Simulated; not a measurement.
The cost of calculations on C3H10GeOSi

C3H10GeOSi (SMILES C=C(C)[SiH2][O][GeH3]) has 16 atoms, and is taken here as neutral and with spin multiplicity 1. A run at the CCSD(T)/def2-SVP level (156 basis functions) took 35 s, on 4 threads of an Arm Neoverse V2. Every run below took under a minute.

Neighbour distances include: Ge–O 1.80 Å, Si–O 1.68 Å, Si–C 1.89 Å, C–C 1.35 to 1.51 Å. Single points, computed with an electronic-structure code. Hardware for each run: 4 threads of an Arm Neoverse V2.

Method   Basis                       Energy (hartree)  Correlation energy (hartree)  Wall time  Notes
MP2      def2-TZVPP (354 functions)  −2559.84475       −1.12201                      9.0 s      18 frozen orbitals
CCSD(T)  def2-SVP (156 functions)    −2559.14919       −1.02175                      35 s       18 frozen orbitals

No cost ratio is given, since the runs differ in settings.

Another geometry was used too. Neighbour distances include: Ge–O 1.73 Å, Si–O 1.63 Å, Si–C 1.89 Å, C–C 1.33 to 1.50 Å. Single point, run with an electronic-structure code. Settings: def2-SVP (156 functions); no search from other starts. r²SCAN-D4 took 1.9 s on 4 threads of an Arm Neoverse V2. Result: energy −2561.43377 hartree.

The CCSD(T)/def2-SVP run was launched with:
    dft run input.yaml --threads 4 --pin off --max-ram 7830MiB --events-out events.jsonl --progress --plain --runs-dir runs

Each time is the wall time of a single run on a shared host, where other jobs can slow it. The times of the program are those of a development build of December 2026. Unless noted, its times include a search for a lower state from other starts. Results belong to these settings; their convergence is not shown here.
